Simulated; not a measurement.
# How long does HSE06 take for SiO2?

The system is a crystal of composition SiO2. A run at the HSE06 level (15 atoms, 4×4×4 k mesh) needed 2.2 min, on one NVIDIA H100 GPU and 2 threads of an AMD EPYC 7R13 (Zen 3). Every run below took under five minutes.

Cell: 15 atoms, space group I-4m2, edges of 7.912 Å, angles of 126°, 126° and 80°, 20.90 Å³ per atom. Single points with forces, stress and bands on a path, computed with an electronic-structure code. Settings: no spin polarisation. Hardware for each run: one NVIDIA H100 GPU and 2 threads of an AMD EPYC 7R13 (Zen 3).

| Method | Basis | k mesh | Gap (eV) | Pressure (GPa) | Largest force (eV/Å) | Wall time | Notes |
| --- | --- | --- | --- | --- | --- | --- | --- |
| PBE | PAW, 420 eV | 6×6×6 | 5.77 | 3.0 | 0.458 | 9.3 s |  |
| r²SCAN | PAW, 500 eV | 6×6×6 | 6.57 | 0.0 | 0.002 | 13 s | also fields on a grid |
| HSE06 | PAW, 420 eV | 4×4×4 | 7.47 | −0.2 | 0.041 | 2.2 min | also fields on a grid |
| PBE0 | PAW, 420 eV | 4×4×4 | 8.24 | −0.3 | 0.052 | 2.0 min | also fields on a grid |

No ratio to PBE is drawn for r²SCAN, HSE06 or PBE0, since the runs differ in settings.

Starting cell: 15 atoms, space group I-4m2, edges of 7.970 Å, angles of 125.9°, 125.9° and 80°, 21.36 Å³ per atom. Relaxation of cell and atoms, computed with an electronic-structure code. Further output: fields on a grid. Settings: plane waves to 500 eV with PAW; a 4×4×4 k mesh; no spin polarisation. r²SCAN took 18 s on one NVIDIA H100 GPU and 2 threads of an AMD EPYC 7R13 (Zen 3). Result: relaxed volume 20.90 Å³/atom, gap 6.57 eV.

Each time is the wall time of a single run on a shared host, where other jobs can slow it. Other jobs may have used the GPU too. The times of the program are those of a development build of December 2026. Gaps are read on the k mesh, which can miss the band edges. Results belong to these settings; their convergence is not shown here.
